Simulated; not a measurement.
# How long does PBE0 take for C22H26O4?

C22H26O4 has 52 atoms, and is taken here with a charge of −1 and with spin multiplicity 2. A run at the PBE0-D4/def2-TZVP level (962 basis functions) took 26 s, on one NVIDIA H100 GPU and 2 threads of an AMD EPYC 7R13 (Zen 3).

Neighbour distances: C–O 1.20 to 1.39 Å, C–C 1.39 to 1.54 Å, C–H 1.09 to 1.11 Å. Single points, computed with an electronic-structure code. Settings: def2-TZVP (962 functions); unrestricted; no search from other starts; density fitting. Each run used one NVIDIA H100 GPU and 2 threads of an AMD EPYC 7R13 (Zen 3).

| Method | Energy (hartree) | Wall time | Notes |
| --- | --- | --- | --- |
| LDA | −1145.35762 | 16 s | started from an earlier run |
| PBE-D4 | −1153.98161 | 20 s | started from an earlier run |
| PBE0-D4 | −1154.04505 | 26 s |  |

No ratio to PBE-D4 is drawn for PBE0-D4, since the runs differ in settings. The highest filled level lies above zero in at least one run, where the extra charge is then held only by the finite basis.

The starting geometry is the same as above. Geometry optimisation, run with an electronic-structure code. Settings: def2-SVP (494 functions); unrestricted; no search from other starts; density fitting. r²SCAN-D4 took 2.4 min on one NVIDIA H100 GPU and 2 threads of an AMD EPYC 7R13 (Zen 3). Result: energy −1153.45466 hartree.

The highest filled level lies above zero in at least one run, where the extra charge is then held only by the finite basis.

The PBE0-D4/def2-TZVP run was launched with `dft run in.yaml --threads 2 --pin off --events-out ev --progress --plain --max-ram 32768MiB --backend cuda --devices 0, --max-vram 18GiB`.

Each time is the wall time of a single run on a host shared with other jobs, which makes it rough. Other jobs may have used the GPU too. The times of the program are those of a development build of December 2026. Results belong to these settings; their convergence is not shown here.
